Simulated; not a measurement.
# Timings for CF2In: PBE, CCSD(T) and more

CF2In has 4 atoms, and is taken here as neutral and with spin multiplicity 2. A run at the CCSD(T)/def2-SVP level (68 basis functions) needed 19 s, on 1 thread of an Arm Neoverse V2.

Neighbour distances: In–F 1.95 Å, In–C 2.20 Å. Single points, run with an electronic-structure code. Settings: def2-SVP (68 functions); unrestricted; core potential. Hardware for each run: 1 thread of an Arm Neoverse V2.

| Method | Energy (hartree) | Correlation energy (hartree) | Wall time | Notes |
| --- | --- | --- | --- | --- |
| PBE | −427.32409 | – | 14 s |  |
| SVWN5 | −425.61039 | – | 7.8 s |  |
| r²SCAN | −427.52690 | – | 30 s |  |
| HF | −425.62982 | – | 7.8 s |  |
| B3LYP | −427.62349 | – | 10 s |  |
| PBE0-D4 | −427.32102 | – | 11 s |  |
| ωB97M-V | −427.43945 | – | 31 s |  |
| B2PLYP | −427.09998 | – | 17 s | 7 frozen orbitals |
| MP2 | −426.14314 | −0.51332 | 9.9 s | 7 frozen orbitals |
| RPA@PBE | −426.39308 | −0.83627 | 21 s | 7 frozen orbitals |
| CCSD(T) | −426.18307 | −0.55326 | 19 s | 7 frozen orbitals |

No ratio to PBE is drawn for the higher levels, because of different settings or searches for a lower state. ⟨S²⟩ of the unrestricted determinant reaches 1.44, against 0.75 for a pure spin state. MP2 gives 93 % of the correlation energy of CCSD(T).

The CCSD(T) run was launched with `dft run input.yaml --threads 1 --pin off --max-ram 3480MiB --events-out events.jsonl --progress --plain --runs-dir runs`.

Times are wall-clock times, each measured once on a shared host, where other jobs can slow it. The program was a development build of December 2026, and later builds may differ in speed. Unless noted, its times include a search for a lower state from other starts. The results hold for the settings shown, and need not be converged.
